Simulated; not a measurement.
# LiZnSiO: results and run times by method

LiZnSiO (SMILES [Li-]1[O][Si][Zn]1) has 4 atoms, and is taken here with a charge of −1 and with spin multiplicity 3, which need not be its ground state. A run at the r²SCAN-D4/def2-SVPD level (93 basis functions) took 8.4 s, on 1 thread of an Arm Neoverse V1. Every run below took under a minute.

Neighbour distances: Zn–Si 2.47 Å, Li–Zn 2.59 Å, Si–O 1.61 Å, Li–O 1.90 Å. Single points, run with an electronic-structure code. Settings: unrestricted. Hardware for each run: 1 thread of an Arm Neoverse V1.
- r²SCAN-D4 (def2-SVPD, 93 functions; no search from other starts): 8.4 s; energy −2151.19943 hartree
- HF (STO-3G, 37 functions): 26 s; energy −2124.19172 hartree

No cost ratio is given, since the runs differ in settings. ⟨S²⟩ of the unrestricted determinant reaches 3.79, against 2.00 for a pure spin state.

The r²SCAN-D4/def2-SVPD run was launched with `dft run input.yaml --threads 1 --pin off --max-ram 2610MiB --events-out events.jsonl --progress --plain --runs-dir runs`.

Times are wall-clock times, each measured once on a host shared with other jobs, which makes it rough. The times of the program are those of a development build of December 2026. Unless noted, its times include a search for a lower state from other starts. The results hold for the settings shown, and need not be converged.
